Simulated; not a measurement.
# The cost of calculations on C10H24Cl2N6Ti

C10H24Cl2N6Ti has 43 atoms, and is taken here as neutral and with spin multiplicity 1. A run at the RPA@PBE/def2-SVP level (411 basis functions) took 12 s, on one NVIDIA H100 GPU and 2 threads of an AMD EPYC 7R13 (Zen 3), building on an earlier run.

Neighbour distances include: Ti–Cl 2.27 Å, Ti–N 2.05 to 2.10 Å, Ti–C 2.52 Å, C–N 1.33 to 1.45 Å. Single points, computed with an electronic-structure code. Settings: no search from other starts. Hardware for each run: one NVIDIA H100 GPU and 2 threads of an AMD EPYC 7R13 (Zen 3).

| Method | Basis | Energy (hartree) | Correlation energy (hartree) | HOMO–LUMO gap (eV) | Dipole (D) | Wall time | Notes |
| --- | --- | --- | --- | --- | --- | --- | --- |
| PBE-D4 | def2-TZVP (759 functions) | −2492.94074 | – | 2.24 | 7.95 | 8.5 s | density fitting; started from an earlier run; also forces |
| r²SCAN-D4 | def2-TZVP (759 functions) | −2493.92220 | – | 2.50 | – | 7.0 s | density fitting; started from an earlier run |
| HF | STO-3G (140 functions) | −2459.87343 | – | 13.70 | – | 3.6 s |  |
| CAM-B3LYP-D4 | def2-TZVP (759 functions) | −2494.11906 | – | 6.66 | – | 8.0 s | density fitting; started from an earlier run |
| PBE0-D4 | def2-TZVP (759 functions) | −2493.07639 | – | 4.32 | – | 5.5 s | density fitting; started from an earlier run |
| r²SCANh-D4 | def2-TZVP (759 functions) | −2493.86512 | – | 3.29 | – | 8.0 s | density fitting; started from an earlier run |
| MP2 | def2-SVP (411 functions) | −2489.00130 | −3.01451 | – | – | 11 s | 31 frozen orbitals; started from an earlier run |
| RPA@PBE | def2-SVP (411 functions) | −2490.57444 | −4.81693 | – | – | 12 s | 31 frozen orbitals; started from an earlier run |

No ratio to PBE-D4/def2-TZVP is drawn for the higher levels, since the runs differ in settings. A busy host probably lengthened the run of MP2/def2-SVP.

The RPA@PBE/def2-SVP run was launched with `dft run in.yaml --threads 2 --pin off --events-out ev --progress --plain --max-ram 32768MiB --backend cuda --devices 0, --max-vram 18GiB`.

Each time is the wall time of a single run on a shared host, where other jobs can slow it. Other jobs may have used the GPU too. The program was a development build of December 2026, and later builds may differ in speed. The results hold for the settings shown, and need not be converged.
